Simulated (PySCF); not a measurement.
# How long does TPSSh take for C2H6La?

C2H6La has 9 atoms, and is taken here as neutral and with spin multiplicity 1. A run at the TPSSh level (89 basis functions) finished in 7.3 s in PySCF, on 2 threads of an Intel Xeon Platinum 8488C (Sapphire Rapids), building on an earlier run. Every run below took under ten seconds.

Neighbour distances: La–C 2.63 Å, C–H 1.11 Å. Single points with forces, computed with PySCF 2.14.0. Settings: La lcecp-0-SVP with ECP47, C def2-SVP, H def2-SVP (89 functions); density fitting; one f electron in the core, outside the multiplicity; started from an earlier run. Each run used 2 threads of an Intel Xeon Platinum 8488C (Sapphire Rapids).
- BP86: 5.5 s; energy −105.84469 hartree, HOMO–LUMO gap 2.12 eV, dipole 5.72 D
- TPSSh: 7.3 s; energy −105.80610 hartree, HOMO–LUMO gap 2.69 eV, dipole 6.38 D

No ratio is drawn from the two times, because of a start from an earlier run.

The TPSSh run was launched with `OMP_NUM_THREADS=2 python run.py`.

Times are wall-clock times, each measured once on a shared host, where other jobs can slow it. The results hold for the settings shown, and need not be converged.
